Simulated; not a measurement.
# How long does r²SCAN take for BSi2F?

BSi2F (SMILES FB=[Si]=[Si]) has 4 atoms, and is taken here as neutral and with spin multiplicity 1. A run at the r²SCAN-D4/def2-SVP level (64 basis functions) took 2.2 s, on 1 thread of an Intel Xeon Platinum 8259CL (Cascade Lake). Every run below took under ten seconds.

Neighbour distances: Si–Si 2.15 Å, B–Si 1.80 Å, B–F 1.32 Å. Single points, computed with an electronic-structure code. Each run used 1 thread of an Intel Xeon Platinum 8259CL (Cascade Lake).
- r²SCAN-D4 (def2-SVP, 64 functions; no search from other starts): 2.2 s; energy −703.19628 hartree, HOMO–LUMO gap 1.93 eV
- HF (STO-3G, 28 functions): 1.8 s; energy −693.38929 hartree

No cost ratio is given, since the runs differ in settings.

The r²SCAN-D4/def2-SVP run was launched with `dft run input.yaml --threads 1 --pin off --max-ram 2610MiB --events-out events.jsonl --progress --plain --runs-dir runs`.

Each time is the wall time of a single run on a shared host, where other jobs can slow it. The program was a development build of December 2026, and later builds may differ in speed. Unless noted, its times include a search for a lower state from other starts. The results hold for the settings shown, and need not be converged.
